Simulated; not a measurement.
# Timings for YTiGe: PBE, r²SCAN and more

The system is a crystal of composition YTiGe. A relaxation of cell and atoms at the r²SCAN level (6 atoms, 8×8×8 k mesh) took 4.7 min, on 1 thread of an Arm Neoverse V1.

Starting cell: 6 atoms, space group I4/mmm, edges of 8.149 Å, angles of 151.2°, 151.2° and 41.1°, 20.85 Å³ per atom. Relaxations of cell and atoms, computed with an electronic-structure code. Settings: no spin polarisation.
- PBE (plane waves to 420 eV with PAW; 6×6×6 mesh): 69 s on 1 thread of an Arm Neoverse V1; relaxed volume 21.16 Å³/atom, no gap
- PBEsol (plane waves to 420 eV with PAW; 8×8×8 mesh): 87 s on 1 thread of an Arm Neoverse V2; relaxed volume 20.28 Å³/atom, no gap
- r²SCAN (plane waves to 500 eV with PAW; 8×8×8 mesh): 4.7 min on 1 thread of an Arm Neoverse V1; relaxed volume 21.06 Å³/atom, no gap

No ratio to PBE is drawn for r²SCAN, since the runs differ in settings.

The r²SCAN run was launched with `dft run input.yaml --threads 1 --pin off --max-ram 2560MiB --backend cpu --events-out ev --progress --plain --runs-dir out`.

Times are wall-clock times, each measured once on a shared host, where other jobs can slow it. The program was a development build of December 2026, and later builds may differ in speed. The results hold for the settings shown, and need not be converged.
